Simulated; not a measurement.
# What PBE and CCSD(T) cost for Al2H6

Al2H6 has 8 atoms, and is taken here with a charge of +1 and with spin multiplicity 2. A run at the CCSD(T)/def2-TZVPP level (168 basis functions) needed 27 s, on 4 threads of an Arm Neoverse V1, building on an earlier run.

Neighbour distances: Al–Al 2.60 Å, Al–H 1.58 to 1.74 Å. Single points, computed with an electronic-structure code. Settings: unrestricted. Each one ran with 4 threads of an Arm Neoverse V1.

| Method | Basis | Energy (hartree) | Correlation energy (hartree) | Wall time | Notes |
| --- | --- | --- | --- | --- | --- |
| PBE-D4 | def2-TZVP (110 functions) | −487.79364 | – | 1.1 s | no search from other starts; started from an earlier run |
| r²SCAN-D4 | def2-TZVP (110 functions) | −488.02018 | – | 2.9 s | no search from other starts; started from an earlier run |
| PBE0-D4 | def2-TZVP (110 functions) | −487.83214 | – | 1.9 s |  |
| CCSD(T) | def2-TZVPP (168 functions) | −487.16396 | −0.22976 | 27 s | 10 frozen orbitals; no search from other starts; started from an earlier run |

No ratio to PBE-D4/def2-TZVP is drawn for r²SCAN-D4/def2-TZVP, PBE0-D4/def2-TZVP or CCSD(T)/def2-TZVPP, because of different settings or a start from an earlier run. The T1 diagnostic reaches 0.064, so coupled cluster is less dependable here than usual.

The CCSD(T)/def2-TZVPP run was launched with `dft run in.yaml --threads 4 --pin off --events-out ev --progress --plain --max-ram 3916MiB`.

Times are wall-clock times, each measured once on a shared host, where other jobs can slow it. The times of the program are those of a development build of December 2026. Unless noted, its times include a search for a lower state from other starts. The results hold for the settings shown, and need not be converged.
